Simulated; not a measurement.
# The cost of calculations on CH5O3Ta

CH5O3Ta has 10 atoms, and is taken here as neutral and with spin multiplicity 1. A run at the CCSD(T)/def2-SVP level (113 basis functions) finished in 22 s, on 2 threads of an Arm Neoverse V2. Every run below took under a minute.

Neighbour distances: Ta–O 1.85 to 1.86 Å, C–O 1.39 Å, O–H 0.95 Å, C–H 1.10 Å. Single points, run with an electronic-structure code. Settings: core potential. Hardware for each run: 2 threads of an Arm Neoverse V2.
- MP2 (def2-TZVPP, 250 functions; 4 frozen orbitals): 5.7 s; energy −323.28223 hartree, correlation energy −1.27526 hartree
- CCSD(T) (def2-SVP, 113 functions; 4 frozen orbitals): 22 s; energy −322.68080 hartree, correlation energy −1.01946 hartree

No ratio is drawn from the two times, since the runs differ in settings.

The CCSD(T)/def2-SVP run was launched with `dft run input.yaml --threads 2 --pin off --max-ram 5220MiB --events-out events.jsonl --progress --plain --runs-dir runs`.

Times are wall-clock times, each measured once on a shared host, where other jobs can slow it. The program was a development build of December 2026, and later builds may differ in speed. Unless noted, its times include a search for a lower state from other starts. The results hold for the settings shown, and need not be converged.
